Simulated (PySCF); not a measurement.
# What ωB97X-D and PBE0 cost for C8H18N2Se

C8H18N2Se (SMILES CC(C)(C)N=[Se]=NC(C)(C)C) has 29 atoms, and is taken here as neutral and with spin multiplicity 1. A run at the PBE0/6-31G* level (208 basis functions) finished in 32 s in PySCF, on 1 thread of an Intel Xeon Platinum 8488C (Sapphire Rapids). Every run below took under five minutes.

Neighbour distances: N–Se 1.66 Å, C–N 1.42 Å, C–C 1.53 to 1.54 Å, C–H 1.09 Å. NMR calculation with field gradients and fields on a grid, run with PySCF 2.14.0 (with in-house routines). Settings: 6-31G* (208 functions); density fitting. ωB97X-D took 99 s on 1 thread of an Intel Xeon Platinum 8488C (Sapphire Rapids). Result: mean C shielding 157.2 ppm, mean H shielding 30.97 ppm, HOMO–LUMO gap 8.03 eV.

The geometry is the same as above. Single point, run with PySCF 2.14.0 (with in-house routines). Settings: 6-31G* (208 functions); density fitting. PBE0 took 32 s on 1 thread of an Intel Xeon Platinum 8488C (Sapphire Rapids). Result: energy −2825.54329 hartree, HOMO–LUMO gap 4.65 eV, dipole 2.09 D.

Times are wall-clock times, each measured once on a shared host, where other jobs can slow it. The results hold for the settings shown, and need not be converged.
